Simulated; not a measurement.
How long does CCSD(T) take for HO3?

HO3 (SMILES O=[O+]O) has 4 atoms, and is taken here with a charge of +1 and with spin multiplicity 1. A run at the CCSD(T)/def2-QZVPP level (198 basis functions) took 2.1 min, on 2 threads of an Intel Xeon at 2.5 GHz (Skylake/Cascade Lake).

Neighbour distances: O–O 1.17 to 1.35 Å, O–H 1.00 Å. Single points, computed with an electronic-structure code. Hardware for each run: 2 threads of an Intel Xeon at 2.5 GHz (Skylake/Cascade Lake).

Method     Basis                       Energy (hartree)  Correlation energy (hartree)  Wall time  Notes
LDA        def2-TZVPP                  −224.18436        –                             2.4 s
PBE-D4     def2-TZVPP                  −225.56271        –                             3.8 s
r²SCAN-D4  def2-TZVPP                  −225.65790        –                             4.2 s
B3LYP-D4   def2-TZVPP                  −225.75056        –                             3.8 s
PBE0-D4    def2-SVP (47 functions)     −225.23554        –                             1.6 s
ωB97M-V    def2-TZVPP                  −225.69092        –                             6.1 s
B2PLYP     def2-TZVPP                  −225.61457        –                             5.8 s      3 frozen orbitals
CCSD(T)    def2-TZVPP                  −225.38004        −0.76028                      19 s       3 frozen orbitals
CCSD(T)    def2-QZVPP (198 functions)  −225.44104        −0.81016                      2.1 min    3 frozen orbitals

At the same numerical settings on the same kind of machine, CCSD(T)/def2-TZVPP took about 3.1 times as long as ωB97M-V/def2-TZVPP. No ratio to ωB97M-V/def2-TZVPP is drawn for B2PLYP/def2-TZVPP or CCSD(T)/def2-QZVPP, because of different settings or possibly different loads on the hosts. A busy host probably lengthened the run of LDA/def2-TZVPP.

The CCSD(T)/def2-QZVPP run was launched with:
    dft run input.yaml --threads 2 --pin off --max-ram 5120MiB --backend cpu --events-out ev --progress --plain --runs-dir out

Each time is the wall time of a single run on a host shared with other jobs, which makes it rough. The times of the program are those of a development build of December 2026. Unless noted, its times include a search for a lower state from other starts. The results hold for the settings shown, and need not be converged.
